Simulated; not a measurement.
# Timings for COS2: HF and r²SCAN

COS2 (SMILES [c-]1os[s+]1) has 4 atoms, and is taken here as neutral and with spin multiplicity 1. A run at the r²SCAN-D4/def2-SVP level (64 basis functions) needed 0.86 s, on 2 threads of an Arm Neoverse V2.

Neighbour distances: S–S 2.12 Å, S–O 1.71 Å, C–S 1.75 Å, C–O 1.29 Å. Single points, run with an electronic-structure code. Each one ran with 2 threads of an Arm Neoverse V2.

| Method | Basis | Energy (hartree) | Wall time | Notes |
| --- | --- | --- | --- | --- |
| r²SCAN-D4 | def2-SVP (64 functions) | −909.12176 | 0.86 s | no search from other starts |
| HF | STO-3G (28 functions) | −897.48115 | 0.08 s |  |

No cost ratio is given, since the runs differ in settings.

The r²SCAN-D4/def2-SVP run was launched with `dft run input.yaml --threads 2 --pin off --max-ram 4350MiB --events-out events.jsonl --progress --plain --runs-dir runs`.

Times are wall-clock times, each measured once on a host shared with other jobs, which makes it rough. The program was a development build of December 2026, and later builds may differ in speed. Unless noted, its times include a search for a lower state from other starts. The results hold for the settings shown, and need not be converged.
